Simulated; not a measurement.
# C3H11OSi at 4 levels of theory: results, times and hardware

C3H11OSi (SMILES CC[OH+][SiH2]C) has 16 atoms, and is taken here with a charge of +1 and with spin multiplicity 1. A run at the CCSD(T)/def2-SVP level (129 basis functions) finished in 29 s, on 2 threads of an Intel Xeon at 2.5 GHz (Skylake/Cascade Lake). Every run below took under a minute.

Neighbour distances include: Si–O 1.83 Å, Si–C 1.84 Å, C–O 1.48 Å, C–C 1.50 Å. Single points, run with an electronic-structure code. Each run used 2 threads of an Intel Xeon at 2.5 GHz (Skylake/Cascade Lake).

| Method | Basis | Energy (hartree) | Correlation energy (hartree) | HOMO–LUMO gap (eV) | Wall time | Notes |
| --- | --- | --- | --- | --- | --- | --- |
| PBE0 | def2-SVPD (195 functions) | −484.84388 | – | 8.86 | 22 s | also forces |
| MP2 | def2-TZVPP (320 functions) | −484.57568 | −0.88576 | – | 21 s | 9 frozen orbitals |
| CCSD(T) | def2-SVP (129 functions) | −484.16734 | −0.80516 | – | 29 s | 9 frozen orbitals |

No ratio to PBE0/def2-SVPD is drawn for MP2/def2-TZVPP or CCSD(T)/def2-SVP, since the runs differ in settings.

Another geometry was used too. Neighbour distances include: Si–O 1.84 Å, Si–C 1.88 Å, C–O 1.45 Å, C–C 1.51 Å. Single point, run with an electronic-structure code. Settings: def2-SVP (129 functions); no search from other starts. r²SCAN-D4 took 4.5 s on 2 threads of an Intel Xeon at 2.5 GHz (Skylake/Cascade Lake). Result: energy −485.03449 hartree.

The CCSD(T)/def2-SVP run was launched with `dft run input.yaml --threads 2 --pin off --max-ram 4350MiB --events-out events.jsonl --progress --plain --runs-dir runs`.

Times are wall-clock times, each measured once on a shared host, where other jobs can slow it. The times of the program are those of a development build of December 2026. Unless noted, its times include a search for a lower state from other starts. The results hold for the settings shown, and need not be converged.
